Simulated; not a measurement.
# How long does PBE0 take for C8H12AuN4?

C8H12AuN4 has 25 atoms, and is taken here with a charge of +1 and with spin multiplicity 3, which need not be its ground state. A run at the PBE0-D4/def2-TZVP level (484 basis functions) took 2.5 min, on 6 threads of an Intel Xeon at 2.5 GHz. Every run below took under five minutes.

Neighbour distances: Au–N 1.97 Å, C–N 1.17 Å, C–C 1.45 to 1.46 Å, C–H 1.11 Å. No bond of normal length joins C4H6AuN2, C2H3N and C2H3N, which come within 2.73 Å. Single points, computed with an electronic-structure code. Settings: def2-TZVP (484 functions); unrestricted; no search from other starts; core potential. Each run used 6 threads of an Intel Xeon at 2.5 GHz.

| Method | Energy (hartree) | Wall time | Notes |
| --- | --- | --- | --- |
| PBE-D4 | −666.01704 | 1.8 min | started from an earlier run |
| r²SCAN-D4 | −666.36744 | 1.9 min | started from an earlier run |
| PBE0-D4 | −665.97289 | 2.5 min |  |

No ratio to PBE-D4 is drawn for r²SCAN-D4 or PBE0-D4, because of different settings or a start from an earlier run.

The PBE0-D4 run was launched with `dft run in.yaml --threads 6 --pin off --events-out ev --progress --plain --max-ram 7833MiB`.

Times are wall-clock times, each measured once on a shared host, where other jobs can slow it. The times of the program are those of a development build of December 2026. The results hold for the settings shown, and need not be converged.
